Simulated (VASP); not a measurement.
Zr3SbH at 2 levels of theory: results, times and hardware

The system is a crystal of composition Zr3SbH. A run at the r²SCAN level (5 atoms, 8×8×8 k mesh) finished in 3.8 min in VASP, with 1 MPI rank on an AMD EPYC (Zen 5).

Cell: 5 atoms, space group Pm-3m, edges of 4.468 Å, angles of 90°, 17.84 Å³ per atom. Single points, computed with VASP 6.6.1. Settings: an 8×8×8 k mesh; no spin polarisation. Each run used 1 MPI rank on an AMD EPYC (Zen 5).

Method  Basis                       Gap (eV)  Pressure (GPa)  Wall time
PBE     PAW (H, Sb, Zr_sv), 500 eV  none      0.1             60 s
r²SCAN  PAW (H, Sb, Zr_sv), 550 eV  none      −0.6            3.8 min

No cost ratio is given, since the runs differ in settings. The time of r²SCAN includes a first step with PBE, which took 63 s.

Each step of the r²SCAN run was launched with:
    mpirun -np 1 vasp_std > vasp.out

Times are wall-clock times, each measured once on a shared host, where other jobs can slow it. Results belong to these settings; their convergence is not shown here.
